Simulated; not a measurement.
The cost of calculations on C8H18O3S

C8H18O3S (SMILES CCCCOS(=O)OCCCC) has 30 atoms, and is taken here as neutral and with spin multiplicity 1. A run at the CCSD(T)/def2-TZVPP level (635 basis functions) finished in 1.9 min, on one NVIDIA H100 GPU and 11 threads of an AMD EPYC 7R13 (Zen 3). Every run below took under five minutes.

Neighbour distances: S–O 1.44 to 1.63 Å, C–O 1.43 to 1.44 Å, C–C 1.51 to 1.52 Å, C–H 1.09 to 1.10 Å. Single points, run with an electronic-structure code. Each one ran with one NVIDIA H100 GPU and 11 threads of an AMD EPYC 7R13 (Zen 3).

Method     Basis                        Energy (hartree)  Correlation energy (hartree)  HOMO–LUMO gap (eV)  Dipole (D)  Wall time  Notes
BLYP-D4    def2-TZVPP (635 functions)   −939.60128        –                             5.84                –           2.6 s
revPBE-D4  def2-TZVPP (635 functions)   −939.60536        –                             5.85                –           3.3 s
B97M-V     def2-TZVPP (635 functions)   −939.61502        –                             6.47                –           3.4 s
r²SCAN-D4  def2-TZVPP (635 functions)   −939.45088        –                             6.35                3.66        3.0 s      also forces
HSE06-D4   def2-TZVPP (635 functions)   −938.99015        –                             7.47                –           3.0 s
LC-ωPBE    def2-TZVPP (635 functions)   −939.33626        –                             13.32               –           3.0 s
PBE0-D4    def2-TZVPP (635 functions)   −939.02870        –                             8.26                –           2.5 s
B2PLYP     def2-TZVPP (635 functions)   −939.19601        –                             –                   –           4.3 s      16 frozen orbitals
MP2        def2-QZVPP (1237 functions)  −938.23122        −2.45250                      –                   –           8.0 s      16 frozen orbitals
RPA@PBE    def2-TZVPP (635 functions)   −939.31079        −3.71439                      –                   –           4.5 s      16 frozen orbitals
CCSD(T)    def2-TZVPP (635 functions)   −938.21998        −2.47954                      –                   –           1.9 min    16 frozen orbitals

No ratio to BLYP-D4/def2-TZVPP is drawn for the higher levels, because of different settings or a GPU on a shared host.

The CCSD(T)/def2-TZVPP run was launched with:
    dft run in.yaml --threads 11 --pin off --events-out ev --progress --plain --max-ram 174080MiB --backend cuda --devices 0, --max-vram 75GiB

Times are wall-clock times, each measured once on a shared host, where other jobs can slow it. The program was a development build of December 2026, and later builds may differ in speed. Unless noted, its times include a search for a lower state from other starts. The results hold for the settings shown, and need not be converged.
